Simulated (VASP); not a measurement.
# Ga16CAs16 at 3 levels of theory: results, times and hardware

The system is a supercell of composition Ga16CAs16. A run at the HSE06 level (33 atoms, 1×1×1 shifted k mesh) finished in 35 min in VASP, with 1 MPI rank on an Intel Xeon.

Cell: 33 atoms, edges of 9.812 Å, angles of 109.5°, 22.04 Å³ per atom. Single points with forces and stress, run with VASP 6.6.1. Settings: no spin polarisation.

| Method | Basis | k mesh | Gap (eV) | Pressure (GPa) | Largest force (eV/Å) | Wall time | Hardware | Notes |
| --- | --- | --- | --- | --- | --- | --- | --- | --- |
| PBE | PAW (As, C, Ga_d), 520 eV | 1×1×1 | – | 4.4 | 0.419 | 5.6 min | 1 MPI rank, Intel Xeon |  |
| r²SCAN | PAW (As, C, Ga_d), 580 eV | 1×1×1 shifted | 1.26 | 1.4 | 0.213 | 40 min | 1 MPI rank, Intel Xeon Platinum 8259CL (Cascade Lake) |  |
| HSE06 | PAW (As, C, Ga_d), 520 eV | 1×1×1 shifted | 1.79 | 1.4 | 0.271 | 35 min | 1 MPI rank, Intel Xeon | PRECFOCK = Fast; symmetry off |

No ratio to PBE is drawn for r²SCAN or HSE06, since the runs differ in hardware or settings. The times of r²SCAN and HSE06 include a first step with PBE, which took 12 min and 5.8 min.

Each step of the HSE06 run was launched with `mpirun -np 1 vasp_std > vasp.out`.

Each time is the wall time of a single run on a shared host, where other jobs can slow it. Gaps lie between the cell's highest filled and lowest empty level on the k mesh. The 1×1×1 mesh is coarse, and a denser one would cost more. Results belong to these settings; their convergence is not shown here.
